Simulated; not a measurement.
# C4H5I at 8 levels of theory: results, times and hardware

C4H5I (SMILES CC1=C(I)C1) has 10 atoms, and is taken here as neutral and with spin multiplicity 1. A run at the CCSD(T)/def2-TZVPP level (244 basis functions) finished in 4.3 min, on 4 threads of an Arm Neoverse V1. Every run below took under five minutes.

Neighbour distances: C–I 2.04 Å, C–C 1.29 to 1.52 Å, C–H 1.09 Å. Single points, computed with an electronic-structure code. Settings: core potential. Hardware for each run: 4 threads of an Arm Neoverse V1.

| Method | Basis | Energy (hartree) | Correlation energy (hartree) | HOMO–LUMO gap (eV) | Dipole (D) | Wall time | Notes |
| --- | --- | --- | --- | --- | --- | --- | --- |
| PBE-D4 | def2-TZVPP (244 functions) | −452.90121 | – | 4.06 | 1.62 | 2.6 s | also forces |
| r²SCAN-D4 | def2-TZVPP (244 functions) | −453.13318 | – | 4.45 | 1.73 | 5.5 s | also forces |
| PBE0-D4 | def2-TZVPP (244 functions) | −452.94194 | – | 6.04 | – | 3.2 s |  |
| ωB97M-V | def2-TZVPP (244 functions) | −453.01843 | – | 10.07 | 1.57 | 13 s | also forces |
| ωB97X-V | def2-TZVPP (244 functions) | −453.05347 | – | 10.35 | – | 8.5 s |  |
| B2PLYP | def2-TZVPP (244 functions) | −452.79958 | – | – | – | 7.0 s | 8 frozen orbitals |
| MP2 | def2-QZVPP (460 functions) | −452.37465 | −1.36215 | – | – | 25 s | 8 frozen orbitals |
| CCSD(T) | def2-TZVPP (244 functions) | −452.19336 | −1.18885 | – | – | 4.3 min | 8 frozen orbitals |

At the same numerical settings on the same kind of machine, r²SCAN-D4/def2-TZVPP took about 2.1 times as long as PBE-D4/def2-TZVPP, and ωB97M-V/def2-TZVPP about 5.0 times. No ratio to PBE-D4/def2-TZVPP is drawn for the other higher levels, since the runs differ in settings.

The CCSD(T)/def2-TZVPP run was launched with `dft run in.yaml --threads 4 --pin off --events-out ev --progress --plain --max-ram 10444MiB`.

Each time is the wall time of a single run on a host shared with other jobs, which makes it rough. The program was a development build of December 2026, and later builds may differ in speed. Unless noted, its times include a search for a lower state from other starts. The results hold for the settings shown, and need not be converged.
